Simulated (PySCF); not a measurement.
How long does PBE0 take for C7H14GeO?

C7H14GeO (SMILES CC(C)[O][GeH]1[CH2]C=C[CH2]1) has 23 atoms, and is taken here as neutral and with spin multiplicity 1. An NMR calculation at the PBE0/pcSseg-1 level (247 basis functions) finished in 56 s in PySCF, on 1 thread of an Arm Neoverse V2.

Neighbour distances include: Ge–O 1.79 Å, Ge–C 1.95 to 1.97 Å, C–O 1.41 Å, C–C 1.34 to 1.52 Å. NMR calculations, computed with PySCF 2.14.0 (with in-house routines). Settings: pcSseg-1 (247 functions); density fitting. Each one ran with 1 thread of an Arm Neoverse V2.

Method  Mean C shielding (ppm)  Mean H shielding (ppm)  HOMO–LUMO gap (eV)  Wall time  Notes
KT2     122.3                   28.61                   5.47                66 s
PBE0    121.6                   28.77                   7.61                56 s       also field gradients

No ratio is drawn from the two times, since the runs differ in settings.

Times are wall-clock times, each measured once on a host shared with other jobs, which makes it rough. The results hold for the settings shown, and need not be converged.
